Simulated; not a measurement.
# Sc3RhC4 at 2 levels of theory: results, times and hardware

The system is a crystal of composition Sc3RhC4. A relaxation of cell and atoms at the r²SCAN level (16 atoms, 2×2×2 k mesh) took 32 s, on 6 threads of an Intel Xeon Platinum 8488C (Sapphire Rapids). Every run below took under five minutes.

Starting cell: 16 atoms, space group C2/m, edges of 6.739, 6.739 and 5.602 Å, angles of 96.6°, 96.6° and 130.9°, 11.55 Å³ per atom. Relaxations of cell and atoms, run with an electronic-structure code. Settings: no spin polarisation.
- PBE-D3(BJ) (plane waves to 420 eV with PAW; 6×6×6 mesh; also fields on a grid): 3.7 min on 4 threads of an Intel Xeon at 2.5 GHz (Skylake/Cascade Lake); relaxed volume 11.35 Å³/atom, no gap
- r²SCAN (plane waves to 500 eV with PAW (an earlier set); 2×2×2 mesh): 32 s on 6 threads of an Intel Xeon Platinum 8488C (Sapphire Rapids); relaxed volume 11.63 Å³/atom, no gap

No cost ratio is given, since the runs differ in hardware and settings.

The r²SCAN run was launched with `dft run input.yaml --threads 6 --pin off --max-ram 14336MiB --backend cpu --events-out ev --progress --plain --runs-dir out`.

Each time is the wall time of a single run on a shared host, where other jobs can slow it. The times of the program are those of a development build of December 2026. The 2×2×2 mesh is coarse, and a denser one would cost more. Results belong to these settings; their convergence is not shown here.
